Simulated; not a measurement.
# The cost of calculations on Cd6

Cd6 has 6 atoms, and is taken here with a charge of +1 and with spin multiplicity 2. A run at the RPA@PBE/def2-TZVP level (240 basis functions) took 52 s, on 4 threads of an Arm Neoverse N1, building on an earlier run. Every run below took under a minute.

Neighbour distances: Cd–Cd 3.11 to 3.26 Å. Single points, computed with an electronic-structure code. Settings: def2-TZVP (240 functions); unrestricted; no search from other starts; core potential; started from an earlier run. Each one ran with 4 threads of an Arm Neoverse N1.

| Method | Energy (hartree) | Correlation energy (hartree) | Wall time | Notes |
| --- | --- | --- | --- | --- |
| LDA | −1004.76617 | – | 6.5 s |  |
| PBE | −1006.53868 | – | 13 s |  |
| r²SCAN | −1006.83197 | – | 33 s |  |
| B3LYP | −1006.85510 | – | 28 s |  |
| PBE0 | −1006.45388 | – | 31 s | also forces |
| MP2 | −1004.08695 | −3.01002 | 47 s | no frozen orbitals |
| RPA@PBE | −1004.85000 | −3.87859 | 52 s | no frozen orbitals |

No ratio to PBE is drawn for the higher levels, because of different settings or a start from an earlier run. ⟨S²⟩ of the unrestricted determinant reaches 0.94, against 0.75 for a pure spin state.

The RPA@PBE run was launched with `dft run in.yaml --threads 4 --pin off --events-out ev --progress --plain --max-ram 8704MiB`.

Times are wall-clock times, each measured once on a shared host, where other jobs can slow it. The program was a development build of December 2026, and later builds may differ in speed. The results hold for the settings shown, and need not be converged.
